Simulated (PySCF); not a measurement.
How long does PBE0 take for C6H10Se?

C6H10Se (SMILES CCC1=C[Se]CC1) has 17 atoms, and is taken here as neutral and with spin multiplicity 1. An NMR calculation at the PBE0/pcSseg-1 level (193 basis functions) needed 31 s in PySCF, on 1 thread of an Arm Neoverse V1.

Neighbour distances: C–Se 1.90 to 1.98 Å, C–C 1.33 to 1.53 Å, C–H 1.08 to 1.10 Å. NMR calculations, computed with PySCF 2.14.0 (with in-house routines). Settings: density fitting. Each one ran with 1 thread of an Arm Neoverse V1.

Method   Basis                     Mean C shielding (ppm)  Mean H shielding (ppm)  HOMO–LUMO gap (eV)  Wall time  Notes
PBE0     pcSseg-1 (193 functions)  119.9                   29.12                   5.73                31 s       also field gradients
ωB97X-D  3-21G (96 functions)      152.4                   30.85                   9.54                13 s

No cost ratio is given, since the runs differ in settings.

Each time is the wall time of a single run on a shared host, where other jobs can slow it. Results belong to these settings; their convergence is not shown here.
